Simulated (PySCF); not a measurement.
The cost of calculations on Si6H6

Si6H6 has 12 atoms, and is taken here as neutral and with spin multiplicity 1. An NMR calculation at the PBE0/pcSseg-1 level (174 basis functions) finished in 30 s in PySCF, on 1 thread of an Arm Neoverse V2. Every run below took under a minute.

Neighbour distances: Si–Si 2.36 Å, Si–H 1.50 Å. NMR calculations, computed with PySCF 2.14.0 (with in-house routines). Settings: pcSseg-1 (174 functions); density fitting. Each run used 1 thread of an Arm Neoverse V2.

Method  Mean H shielding (ppm)  HOMO–LUMO gap (eV)  Wall time  Notes
KT2     25.49                   3.13                23 s
PBE0    26.00                   4.70                30 s       also field gradients, a triplet excitation and fields on a grid

No ratio is drawn from the two times, since the runs differ in settings.

Times are wall-clock times, each measured once on a host shared with other jobs, which makes it rough. Results belong to these settings; their convergence is not shown here.
